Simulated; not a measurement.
# GdN6H18 at 5 levels of theory: results, times and hardware

GdN6H18 has 25 atoms, and is taken here with a charge of +3 and with spin multiplicity 8, which need not be its ground state. A run at the RPA@PBE/def2-SVP level (252 basis functions) finished in 31 s, on 4 threads of an Arm Neoverse V2, building on an earlier run. Every run below took under a minute.

Neighbour distances: Gd–N 2.53 Å, N–H 1.03 Å. Single points, computed with an electronic-structure code. Settings: unrestricted; no search from other starts; core potential; started from an earlier run. Each one ran with 4 threads of an Arm Neoverse V2.
- PBE-D4 (def2-SVP, 252 functions): 11 s; energy −1103.53180 hartree
- r²SCAN-D4 (def2-TZVP, 387 functions; also forces): 32 s; energy −1104.04803 hartree
- PBE0-D4 (def2-SVP, 252 functions): 22 s; energy −1103.49063 hartree
- MP2 (def2-SVP, 252 functions; 10 frozen orbitals): 17 s; energy −1101.65626 hartree, correlation energy −1.94383 hartree
- RPA@PBE (def2-SVP, 252 functions; 10 frozen orbitals): 31 s; energy −1102.50624 hartree, correlation energy −2.89745 hartree

No ratio to PBE-D4/def2-SVP is drawn for the higher levels, because of different settings or a start from an earlier run.

The RPA@PBE/def2-SVP run was launched with `dft run in.yaml --threads 4 --pin off --events-out ev --progress --plain --max-ram 6963MiB`.

Each time is the wall time of a single run on a shared host, where other jobs can slow it. The times of the program are those of a development build of December 2026. Results belong to these settings; their convergence is not shown here.
